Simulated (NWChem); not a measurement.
# HfHOICl2: results and run times by method

HfHOICl2 (SMILES [OH][Hf]([Cl])([Cl])[I]) has 6 atoms, and is taken here as neutral and with spin multiplicity 1. A run at the PBE0/def2-SVP level (113 basis functions) finished in 55 s in NWChem, on 1 thread of an Intel Xeon Platinum 8375C (Ice Lake).

Neighbour distances: Hf–I 2.71 Å, Hf–Cl 2.33 Å, Hf–O 1.88 Å, O–H 0.95 Å. Single points with forces, run with NWChem 7.3.0. Settings: def2-SVP (113 functions); core potential. Hardware for each run: 1 thread of an Intel Xeon Platinum 8375C (Ice Lake).

| Method | Energy (hartree) | HOMO–LUMO gap (eV) | Dipole (D) | Wall time |
| --- | --- | --- | --- | --- |
| HF | −1338.53983 | – | 3.10 | 60 s |
| PBE0 | −1341.51916 | 6.34 | 3.01 | 55 s |

No ratio is drawn from the two times, since the runs differ in settings.

The PBE0 run was launched with `python run.py`.

Each time is the wall time of a single run on a shared host, where other jobs can slow it. Results belong to these settings; their convergence is not shown here.
